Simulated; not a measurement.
# What PBE and RPA@PBE cost for S7

S7 has 7 atoms, and is taken here with a charge of −1 and with spin multiplicity 2. A run at the RPA@PBE/def2-SVPD level (189 basis functions) took 12 s, on 4 threads of an Arm Neoverse V1, building on an earlier run. Every run below took under a minute.

Neighbour distances: S–S 1.96 to 2.57 Å. Single points, run with an electronic-structure code. Settings: unrestricted; no search from other starts. Each one ran with 4 threads of an Arm Neoverse V1.

| Method | Basis | Energy (hartree) | Correlation energy (hartree) | Wall time | Notes |
| --- | --- | --- | --- | --- | --- |
| PBE-D4 | def2-TZVPD (322 functions) | −2786.42652 | – | 19 s | started from an earlier run; also forces |
| revPBE-D4 | def2-TZVPD (322 functions) | −2787.12006 | – | 17 s | started from an earlier run |
| r²SCAN-D4 | def2-TZVPD (322 functions) | −2787.38758 | – | 39 s | started from an earlier run |
| HF | STO-3G (63 functions) | −2752.05550 | – | 1.4 s |  |
| PBE0-D4 | def2-TZVPD (322 functions) | −2786.60060 | – | 36 s | started from an earlier run |
| MP2 | def2-SVPD (189 functions) | −2782.85513 | −0.98821 | 16 s | 35 frozen orbitals; started from an earlier run |
| RPA@PBE | def2-SVPD (189 functions) | −2783.39931 | −1.63773 | 12 s | 35 frozen orbitals; started from an earlier run |

No ratio to PBE-D4/def2-TZVPD is drawn for the higher levels, since the runs differ in settings. The highest filled level lies above zero in at least one run, where the extra charge is then held only by the finite basis. ⟨S²⟩ of the unrestricted determinant reaches 1.47, against 0.75 for a pure spin state.

The RPA@PBE/def2-SVPD run was launched with `dft run in.yaml --threads 4 --pin off --events-out ev --progress --plain --max-ram 4787MiB`.

Each time is the wall time of a single run on a host shared with other jobs, which makes it rough. The program was a development build of December 2026, and later builds may differ in speed. Results belong to these settings; their convergence is not shown here.
